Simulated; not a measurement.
# How long does CCSD(T) take for C2H5NSe?

C2H5NSe (SMILES C=NC[SeH]) has 9 atoms, and is taken here as neutral and with spin multiplicity 1. A run at the CCSD(T)/def2-TZVPP level (211 basis functions) needed 80 s, on 4 threads of an Arm Neoverse V2. Every run below took under five minutes.

Neighbour distances: C–Se 1.96 Å, C–N 1.26 to 1.43 Å, Se–H 1.47 Å, C–H 1.09 to 1.10 Å. Single points, computed with an electronic-structure code. Hardware for each run: 4 threads of an Arm Neoverse V2.

| Method | Basis | Energy (hartree) | Correlation energy (hartree) | HOMO–LUMO gap (eV) | Dipole (D) | Wall time | Notes |
| --- | --- | --- | --- | --- | --- | --- | --- |
| PBE-D4 | def2-TZVPP (211 functions) | −2535.01414 | – | 3.61 | 2.11 | 1.7 s | also forces |
| r²SCAN-D4 | def2-TZVPP (211 functions) | −2535.44870 | – | 4.05 | 2.27 | 3.2 s | also forces |
| B3LYP-D4 | def2-TZVPP (211 functions) | −2535.59170 | – | 5.33 | 2.25 | 3.0 s | also forces |
| PBE0-D4 | def2-TZVPP (211 functions) | −2535.09938 | – | 5.81 | – | 1.9 s |  |
| ωB97X-V | def2-TZVPP (211 functions) | −2535.27661 | – | 10.41 | – | 5.5 s |  |
| B2PLYP | def2-TZVPP (211 functions) | −2535.04511 | – | – | – | 3.8 s | 12 frozen orbitals |
| MP2 | def2-QZVPP (410 functions) | −2534.15505 | −1.14886 | – | – | 15 s | 12 frozen orbitals |
| CCSD(T) | def2-TZVPP (211 functions) | −2533.82760 | −0.87511 | – | – | 80 s | 12 frozen orbitals |

On like hardware and at like settings, r²SCAN-D4/def2-TZVPP took about 1.9 times as long as PBE-D4/def2-TZVPP, and B3LYP-D4/def2-TZVPP about 1.8 times. No ratio to PBE-D4/def2-TZVPP is drawn for the other higher levels, since the runs differ in settings.

The CCSD(T)/def2-TZVPP run was launched with `dft run in.yaml --threads 4 --pin off --events-out ev --progress --plain --max-ram 10444MiB`.

Times are wall-clock times, each measured once on a host shared with other jobs, which makes it rough. The program was a development build of December 2026, and later builds may differ in speed. Unless noted, its times include a search for a lower state from other starts. Results belong to these settings; their convergence is not shown here.
